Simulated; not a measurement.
The cost of calculations on BSiH5OF2

BSiH5OF2 has 10 atoms, and is taken here as neutral and with spin multiplicity 1. A run at the CCSD(T)/def2-TZVPP level (236 basis functions) needed 2.2 min, on 4 threads of an Arm Neoverse V1.

Neighbour distances include: Si–O 1.66 Å, B–F 1.32 to 1.33 Å, B–O 1.34 Å, Si–H 1.48 Å. No bond of normal length joins BSiH3OF2 and H2, which come within 2.93 Å. The geometry need not be a minimum. Single points, computed with an electronic-structure code. Each one ran with 4 threads of an Arm Neoverse V1.

Method     Basis                       Energy (hartree)  Correlation energy (hartree)  HOMO–LUMO gap (eV)  Wall time  Notes
LDA        def2-TZVPP (236 functions)  −589.29240        –                             –                   1.1 s
PBE-D4     def2-TZVPP (236 functions)  −592.11576        –                             –                   1.7 s
B97M-V     def2-TZVPP (236 functions)  −592.43006        –                             –                   8.5 s
r²SCAN-D4  def2-TZVPP (236 functions)  −592.42623        –                             –                   3.3 s
HF         STO-3G (34 functions)       −582.96146        –                             –                   0.10 s
B3LYP-D4   def2-TZVPP (236 functions)  −592.63276        –                             –                   2.2 s
PBE0-D4    def2-TZVPP (236 functions)  −592.15553        –                             9.50                2.4 s
ωB97M-V    def2-TZVPP (236 functions)  −592.47557        –                             –                   7.0 s
PBE-QIDH   def2-TZVPP (236 functions)  −592.03740        –                             –                   4.4 s      9 frozen orbitals
MP2        def2-QZVPP (448 functions)  −591.70006        −1.05890                      –                   16 s       9 frozen orbitals
RPA@PBE    def2-TZVPP (236 functions)  −592.10584        −1.55469                      –                   4.6 s      9 frozen orbitals
CCSD(T)    def2-TZVPP (236 functions)  −591.65224        −1.03499                      –                   2.2 min    9 frozen orbitals

At the same numerical settings on the same kind of machine, PBE-QIDH/def2-TZVPP took about 2.6 times as long as PBE-D4/def2-TZVPP, RPA@PBE/def2-TZVPP about 2.7 times and CCSD(T)/def2-TZVPP about 79 times. No ratio to PBE-D4/def2-TZVPP is drawn for MP2/def2-QZVPP, since the runs differ in settings.

The CCSD(T)/def2-TZVPP run was launched with:
    dft run in.yaml --threads 4 --pin off --events-out ev --progress --plain --max-ram 9574MiB

Times are wall-clock times, each measured once on a host shared with other jobs, which makes it rough. The times of the program are those of a development build of December 2026. Unless noted, its times include a search for a lower state from other starts. The results hold for the settings shown, and need not be converged.
